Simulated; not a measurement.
The cost of calculations on LiHSO

LiHSO (SMILES [Li-]1[OH+][S]1) has 4 atoms, and is taken here as neutral and with spin multiplicity 3, which need not be its ground state. A run at the PBE0/def2-TZVPD level (112 basis functions) needed 12 s, on 1 thread of an Intel Xeon at 2.5 GHz (Skylake/Cascade Lake). Every run below took under a minute.

Neighbour distances: S–O 1.84 Å, Li–S 2.16 Å, Li–O 1.80 Å, O–H 0.97 Å. Single point, computed with an electronic-structure code. Settings: def2-TZVPD (112 functions); unrestricted. PBE0 took 12 s on 1 thread of an Intel Xeon at 2.5 GHz (Skylake/Cascade Lake). Result: energy −481.28334 hartree.

Another geometry was used too. Neighbour distances: S–O 1.81 Å, Li–S 2.20 Å, Li–O 1.80 Å, O–H 0.96 Å. Single point, run with an electronic-structure code. Settings: def2-SVP (46 functions); unrestricted; no search from other starts. r²SCAN-D4 took 3.9 s on 1 thread of an Intel Xeon at 2.5 GHz (Skylake/Cascade Lake). Result: energy −481.20959 hartree.

The PBE0/def2-TZVPD run was launched with:
    dft run input.yaml --threads 1 --pin off --max-ram 2610MiB --events-out events.jsonl --progress --plain --runs-dir runs

Each time is the wall time of a single run on a shared host, where other jobs can slow it. The program was a development build of December 2026, and later builds may differ in speed. Unless noted, its times include a search for a lower state from other starts. Results belong to these settings; their convergence is not shown here.
